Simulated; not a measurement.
Timings for CuBSiF2: HF and r²SCAN

CuBSiF2 (SMILES F[Si][B](F)[Cu]) has 5 atoms, and is taken here as neutral and with spin multiplicity 1. A run at the r²SCAN-D4/def2-SVP level (91 basis functions) needed 2.3 s, on 1 thread of an Intel Xeon 6975P-C (Granite Rapids).

Neighbour distances: Cu–B 2.02 Å, Si–F 1.67 Å, B–Si 1.93 Å, B–F 1.38 Å. Single points, computed with an electronic-structure code. Each run used 1 thread of an Intel Xeon 6975P-C (Granite Rapids).

Method     Basis                    Energy (hartree)  HOMO–LUMO gap (eV)  Wall time  Notes
r²SCAN-D4  def2-SVP (91 functions)  −2153.90441       1.07                2.3 s      no search from other starts
HF         STO-3G (42 functions)    −2126.30154       –                   1.7 s

No cost ratio is given, since the runs differ in settings.

The r²SCAN-D4/def2-SVP run was launched with:
    dft run input.yaml --threads 1 --pin off --max-ram 2610MiB --events-out events.jsonl --progress --plain --runs-dir runs

Times are wall-clock times, each measured once on a shared host, where other jobs can slow it. The program was a development build of December 2026, and later builds may differ in speed. Unless noted, its times include a search for a lower state from other starts. The results hold for the settings shown, and need not be converged.
